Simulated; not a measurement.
# Timings for CH2ClSi: PBE, CCSD(T) and more

CH2ClSi has 5 atoms, and is taken here as neutral and with spin multiplicity 2. A run at the CCSD(T)/def2-TZVPP level (143 basis functions) needed 30 s, on 2 threads of an AMD EPYC 7B13 (Zen 3). Every run below took under a minute.

Neighbour distances: Si–Cl 2.03 Å, Si–C 1.66 Å, Si–H 1.47 Å, C–H 1.07 Å. Single points, run with an electronic-structure code. Settings: def2-TZVPP (143 functions); unrestricted. Hardware for each run: 2 threads of an AMD EPYC 7B13 (Zen 3).
- PBE-D4: 2.3 s; energy −788.56540 hartree
- r²SCAN-D4: 5.5 s; energy −788.87584 hartree
- B3LYP-D4: 2.9 s; energy −788.99556 hartree
- PBE0-D4: 2.9 s; energy −788.63199 hartree
- ωB97M-V: 9.5 s; energy −788.88850 hartree
- CCSD(T) (11 frozen orbitals): 30 s; energy −787.92636 hartree, correlation energy −0.49127 hartree

No ratio to PBE-D4 is drawn for the higher levels, because of different settings or searches for a lower state. ⟨S²⟩ of the unrestricted determinant reaches 1.01, against 0.75 for a pure spin state.

The CCSD(T) run was launched with `dft run in.yaml --threads 2 --pin off --events-out ev --progress --plain --max-ram 4352MiB`.

Times are wall-clock times, each measured once on a host shared with other jobs, which makes it rough. The times of the program are those of a development build of December 2026. Unless noted, its times include a search for a lower state from other starts. The results hold for the settings shown, and need not be converged.
